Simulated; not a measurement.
Si4H11F3: results and run times by method

Si4H11F3 has 18 atoms, and is taken here as neutral and with spin multiplicity 1. A run at the CCSD(T)/def2-TZVPP level (415 basis functions) needed 21 s, on one NVIDIA H100 GPU and 4 threads of an AMD EPYC 7R13 (Zen 3). Every run below took under a minute.

Neighbour distances: Si–Si 2.34 to 2.35 Å, Si–F 1.62 Å, Si–H 1.48 to 1.50 Å, F–H 0.93 Å. No bond of normal length joins Si4H9F, HF and HF, which come within 1.64 Å. The geometry need not be a minimum. Single points, run with an electronic-structure code.

Method     Basis                       Energy (hartree)  Correlation energy (hartree)  HOMO–LUMO gap (eV)  Wall time  Hardware                                            Notes
BLYP-D4    def2-TZVPP (415 functions)  −1464.32161       –                             –                   5.5 s      1 × NVIDIA H100 + 4 threads, AMD EPYC 7R13 (Zen 3)
PBE-D4     def2-TZVPP (415 functions)  −1463.45920       –                             –                   5.0 s      1 × NVIDIA H100 + 4 threads, AMD EPYC 7R13 (Zen 3)
B97M-V     def2-TZVPP (415 functions)  −1463.94302       –                             –                   6.0 s      1 × NVIDIA H100 + 4 threads, AMD EPYC 7R13 (Zen 3)
r²SCAN-D4  def2-TZVPP (415 functions)  −1464.11702       –                             –                   3.7 s      1 × NVIDIA H100 + 4 threads, AMD EPYC 7R13 (Zen 3)
HF         STO-3G (62 functions)       −1442.88191       –                             –                   0.35 s     4 threads, AMD EPYC 7R13 (Zen 3)
B3LYP-D4   def2-TZVPP (415 functions)  −1464.47094       –                             –                   3.0 s      1 × NVIDIA H100 + 4 threads, AMD EPYC 7R13 (Zen 3)
PBE0-D4    def2-TZVPP (415 functions)  −1463.57928       –                             6.57                4.0 s      1 × NVIDIA H100 + 4 threads, AMD EPYC 7R13 (Zen 3)
ωB97M-V    def2-TZVPP (415 functions)  −1464.15097       –                             –                   7.5 s      1 × NVIDIA H100 + 4 threads, AMD EPYC 7R13 (Zen 3)
PBE-QIDH   def2-TZVPP (415 functions)  −1463.19175       –                             –                   6.0 s      1 × NVIDIA H100 + 4 threads, AMD EPYC 7R13 (Zen 3)  23 frozen orbitals
MP2        def2-QZVPP (781 functions)  −1462.14685       −1.41742                      –                   7.5 s      1 × NVIDIA H100 + 4 threads, AMD EPYC 7R13 (Zen 3)  23 frozen orbitals
RPA@PBE    def2-TZVPP (415 functions)  −1462.77747       −2.20591                      –                   6.0 s      1 × NVIDIA H100 + 4 threads, AMD EPYC 7R13 (Zen 3)  23 frozen orbitals
CCSD(T)    def2-TZVPP (415 functions)  −1462.11007       −1.43010                      –                   21 s       1 × NVIDIA H100 + 4 threads, AMD EPYC 7R13 (Zen 3)  23 frozen orbitals

No ratio to PBE-D4/def2-TZVPP is drawn for the higher levels, because of different settings or a GPU on a shared host.

The CCSD(T)/def2-TZVPP run was launched with:
    dft run in.yaml --threads 4 --pin off --events-out ev --progress --plain --max-ram 66560MiB --backend cuda --devices 0, --max-vram 37GiB

Each time is the wall time of a single run on a host shared with other jobs, which makes it rough. Other jobs may have used the GPU too. The program was a development build of December 2026, and later builds may differ in speed. Unless noted, its times include a search for a lower state from other starts. The results hold for the settings shown, and need not be converged.
